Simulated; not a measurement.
How long does r²SCAN take for CH6BGa?

CH6BGa has 9 atoms, and is taken here as neutral and with spin multiplicity 1. A run at the r²SCAN-D4/def2-SVP level (90 basis functions) took 1.4 s, on 2 threads of an Arm Neoverse V1. Every run below took under ten seconds.

Neighbour distances: B–C 1.56 Å, C–H 1.09 to 1.10 Å, B–H 1.17 Å. No bond of normal length joins CH5B, Ga and H, which come within 1.98 Å. Single points, computed with an electronic-structure code. Hardware for each run: 2 threads of an Arm Neoverse V1.

Method     Basis                    Energy (hartree)  Wall time  Notes
r²SCAN-D4  def2-SVP (90 functions)  −1990.98148       1.4 s      no search from other starts
HF         STO-3G (34 functions)    −1965.97928       0.50 s

No cost ratio is given, since the runs differ in settings.

The r²SCAN-D4/def2-SVP run was launched with:
    dft run input.yaml --threads 2 --pin off --max-ram 4350MiB --events-out events.jsonl --progress --plain --runs-dir runs

Each time is the wall time of a single run on a host shared with other jobs, which makes it rough. The times of the program are those of a development build of December 2026. Unless noted, its times include a search for a lower state from other starts. The results hold for the settings shown, and need not be converged.
